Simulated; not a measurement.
CH3AlBFO at 2 levels of theory: results, times and hardware

CH3AlBFO (SMILES [CH3][Al]([F])[B]=O) has 8 atoms, and is taken here as neutral and with spin multiplicity 1. A run at the r²SCAN-D4/def2-SVP level (89 basis functions) needed 2.2 s, on 1 thread of an Intel Xeon Platinum 8259CL (Cascade Lake). Every run below took under ten seconds.

Neighbour distances include: Al–F 1.66 Å, Al–C 1.98 Å, Al–B 2.07 Å, B–O 1.19 Å. Single points, run with an electronic-structure code. Each one ran with 1 thread of an Intel Xeon Platinum 8259CL (Cascade Lake).

Method     Basis                    Energy (hartree)  HOMO–LUMO gap (eV)  Wall time  Notes
r²SCAN-D4  def2-SVP (89 functions)  −481.97962        5.32                2.2 s      no search from other starts
HF         STO-3G (32 functions)    −474.54424        –                   0.28 s

No cost ratio is given, since the runs differ in settings.

The r²SCAN-D4/def2-SVP run was launched with:
    dft run input.yaml --threads 1 --pin off --max-ram 2610MiB --events-out events.jsonl --progress --plain --runs-dir runs

Times are wall-clock times, each measured once on a shared host, where other jobs can slow it. The times of the program are those of a development build of December 2026. Unless noted, its times include a search for a lower state from other starts. The results hold for the settings shown, and need not be converged.
